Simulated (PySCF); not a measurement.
# The cost of calculations on C5H11BFN

C5H11BFN (SMILES CC1CCCN1BF) has 19 atoms, and is taken here as neutral and with spin multiplicity 1. An NMR calculation at the PBE0/pcSseg-1 level (191 basis functions) needed 48 s in PySCF, on 1 thread of an Arm Neoverse N1. Every run below took under five minutes.

Neighbour distances include: B–F 1.34 Å, C–N 1.45 to 1.46 Å, C–C 1.53 to 1.54 Å, B–N 1.38 Å. NMR calculations, run with PySCF 2.14.0 (with in-house routines). Settings: density fitting. Each run used 1 thread of an Arm Neoverse N1.

| Method | Basis | Mean C shielding (ppm) | Mean H shielding (ppm) | HOMO–LUMO gap (eV) | Wall time | Notes |
| --- | --- | --- | --- | --- | --- | --- |
| PBE | IGLO-II (242 functions) | 143.0 | 29.57 | 5.62 | 76 s |  |
| revPBE | 6-311G** (210 functions) | 145.7 | 29.68 | 5.76 | 74 s |  |
| PBE0 | pcSseg-1 (191 functions) | 147.0 | 29.36 | 7.96 | 48 s | also field gradients |

No ratio to PBE/IGLO-II is drawn for PBE0/pcSseg-1, since the runs differ in settings.

Each time is the wall time of a single run on a host shared with other jobs, which makes it rough. The results hold for the settings shown, and need not be converged.
